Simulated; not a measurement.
# How long does HSE06 take for SrAg3?

The system is a crystal of composition SrAg3. A run at the HSE06 level (4 atoms, 6×6×6 k mesh) needed 73 s, on 2 threads of an Arm Neoverse V2.

Cell: 4 atoms, space group Pm-3m, edges of 4.571 Å, angles of 90°, 23.87 Å³ per atom. Single points with forces and stress, computed with an electronic-structure code. Settings: no spin polarisation. Each run used 2 threads of an Arm Neoverse V2.

| Method | Basis | k mesh | Gap (eV) | Pressure (GPa) | Wall time | Notes |
| --- | --- | --- | --- | --- | --- | --- |
| PBE | PAW, 420 eV | 8×8×8 | none | 0.0 | 3.5 s |  |
| r²SCAN | PAW, 500 eV | 8×8×8 | none | −1.4 | 12 s | also populations and fields on a grid |
| HSE06 | PAW, 420 eV | 6×6×6 | none | 0.5 | 73 s | also populations and fields on a grid |

No ratio to PBE is drawn for r²SCAN or HSE06, since the runs differ in settings.

The HSE06 run was launched with `dft run input.yaml --threads 2 --pin off --max-ram 2662MiB --backend cpu --events-out ev --progress --plain --runs-dir out`.

Each time is the wall time of a single run on a host shared with other jobs, which makes it rough. The program was a development build of December 2026, and later builds may differ in speed. The results hold for the settings shown, and need not be converged.
